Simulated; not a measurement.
# The cost of calculations on C6H7PS

C6H7PS (SMILES Cc1pcccc1S) has 15 atoms, and is taken here as neutral and with spin multiplicity 1. A run at the CCSD(T)/def2-SVP level (155 basis functions) needed 33 s, on 2 threads of an Intel Xeon Gold 6455B (Sapphire Rapids).

Neighbour distances include: C–S 1.80 Å, C–P 1.74 to 1.76 Å, C–C 1.39 to 1.51 Å, S–H 1.35 Å. Single points, computed with an electronic-structure code. Each run used 2 threads of an Intel Xeon Gold 6455B (Sapphire Rapids).
- MP2 (def2-TZVPP, 368 functions; 16 frozen orbitals): 17 s; energy −970.92786 hartree, correlation energy −1.29388 hartree
- CCSD(T) (def2-SVP, 155 functions; 16 frozen orbitals): 33 s; energy −970.28416 hartree, correlation energy −1.15729 hartree

No cost ratio is given, since the runs differ in settings.

Another geometry was used too. Neighbour distances include: C–S 1.78 Å, C–P 1.73 to 1.75 Å, C–C 1.38 to 1.50 Å, S–H 1.33 Å. Single point, run with an electronic-structure code. Settings: def2-SVP (155 functions); no search from other starts. r²SCAN-D4 took 2.0 s on 2 threads of an Intel Xeon Gold 6455B (Sapphire Rapids). Result: energy −971.80016 hartree, HOMO–LUMO gap 3.64 eV.

The CCSD(T)/def2-SVP run was launched with `dft run input.yaml --threads 2 --pin off --max-ram 5220MiB --events-out events.jsonl --progress --plain --runs-dir runs`.

Each time is the wall time of a single run on a shared host, where other jobs can slow it. The program was a development build of December 2026, and later builds may differ in speed. Unless noted, its times include a search for a lower state from other starts. Results belong to these settings; their convergence is not shown here.
